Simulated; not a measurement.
# What LDA and BHLYP cost for SiPH7O

SiPH7O has 10 atoms, and is taken here as neutral and with spin multiplicity 1. A geometry optimisation at the BHLYP-D4/def2-SVP level (85 basis functions) needed 29 s, on 2 threads of an Arm Neoverse V1.

Neighbour distances at the start include: Si–P 2.21 Å, Si–O 1.66 Å, P–H 1.42 Å, Si–H 1.48 Å. No bond of normal length joins SiPH5O and H2, which come within 2.19 Å. Geometry optimisation, run with an electronic-structure code. Settings: def2-SVP (85 functions). BHLYP-D4 took 29 s on 2 threads of an Arm Neoverse V1. Result: energy −709.98135 hartree, dipole 1.60 D.

Neighbour distances at the start include: Si–P 2.20 Å, Si–O 1.66 Å, P–H 1.44 Å, Si–H 1.50 to 1.51 Å. No bond of normal length joins SiPH5O and H2, which come within 1.99 Å. Geometry optimisation, run with an electronic-structure code. Settings: 6-31G* (67 functions). LDA took 17 s on 1 thread of an Arm Neoverse V1. Result: energy −707.19263 hartree, dipole 1.95 D.

The BHLYP-D4/def2-SVP run was launched with `dft run input.yaml --threads 2 --pin off --max-ram 3072MiB --backend cpu --events-out ev --progress --plain --runs-dir out`.

Times are wall-clock times, each measured once on a host shared with other jobs, which makes it rough. The program was a development build of December 2026, and later builds may differ in speed. Unless noted, its times include a search for a lower state from other starts. The results hold for the settings shown, and need not be converged.
